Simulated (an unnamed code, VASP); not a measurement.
# CuGe32: results and run times by method

The system is a supercell of composition CuGe32 with a charge of +1 per cell. A run at the PBE0 level (33 atoms, 1×1×1 k mesh) finished in 55 min in VASP, with 4 MPI ranks on an Intel Xeon 6975P-C (Granite Rapids).

Cell: 33 atoms, edges of 9.824 Å, angles of 109.5°, 22.12 Å³ per atom. Single points with forces and stress, run with VASP 6.6.1. Settings: plane waves to 520 eV with PAW (Cu, Ge_d); a 1×1×1 k mesh; no spin polarisation.
- PBE: 9.7 min with 1 MPI rank on an Intel Xeon; largest force 0.027 eV/Å
- PBE0 (PRECFOCK = Fast; also fields on a grid): 55 min with 4 MPI ranks on an Intel Xeon 6975P-C (Granite Rapids); largest force 0.805 eV/Å

No ratio is drawn from the two times, since the runs differ in hardware and settings. The time of PBE0 includes a first step with PBE, which took 3.6 min.

Cell: 33 atoms, edges of 9.824 Å, angles of 109.5°, 22.12 Å³ per atom. Its atoms' positions may differ from those above. Single points with forces, run with the unnamed code. Settings: no spin polarisation. Each one ran with 8 threads of an Arm Neoverse V1.
- PBE (plane waves to 420 eV with PAW (an earlier set); 2×2×2 shifted mesh): gap 0.94 eV, largest force 0.016 eV/Å
- r²SCAN (plane waves to 500 eV with PAW (an earlier set); 1×1×1 shifted mesh): gap 1.24 eV, largest force 0.063 eV/Å

Each step of the PBE0 run was launched with `mpirun -np 4 vasp_gam > vasp.out`.

Times are wall-clock times, each measured once on a host shared with other jobs, which makes it rough. Gaps lie between the cell's highest filled and lowest empty level on the k mesh. The 1×1×1 mesh is coarse, and a denser one would cost more. The results hold for the settings shown, and need not be converged.
